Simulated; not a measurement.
# Timings for GaBNH3: HF and r²SCAN

GaBNH3 has 6 atoms, and is taken here as neutral and with spin multiplicity 1. A run at the r²SCAN-D4/def2-SVP level (75 basis functions) finished in 2.8 s, on 1 thread of an Intel Xeon at 2.5 GHz (Skylake/Cascade Lake).

Neighbour distances: Ga–N 1.91 Å, B–N 1.27 Å, B–H 1.15 Å. No bond of normal length joins GaBNH, H and H, which come within 0.80 Å. Single points, computed with an electronic-structure code. Hardware for each run: 1 thread of an Intel Xeon at 2.5 GHz (Skylake/Cascade Lake).

| Method | Basis | Energy (hartree) | HOMO–LUMO gap (eV) | Wall time | Notes |
| --- | --- | --- | --- | --- | --- |
| r²SCAN-D4 | def2-SVP (75 functions) | −2005.88185 | 4.32 | 2.8 s | no search from other starts |
| HF | STO-3G (31 functions) | −1980.66697 | – | 1.8 s |  |

No cost ratio is given, since the runs differ in settings.

The r²SCAN-D4/def2-SVP run was launched with `dft run input.yaml --threads 1 --pin off --max-ram 2610MiB --events-out events.jsonl --progress --plain --runs-dir runs`.

Times are wall-clock times, each measured once on a shared host, where other jobs can slow it. The program was a development build of December 2026, and later builds may differ in speed. Unless noted, its times include a search for a lower state from other starts. The results hold for the settings shown, and need not be converged.
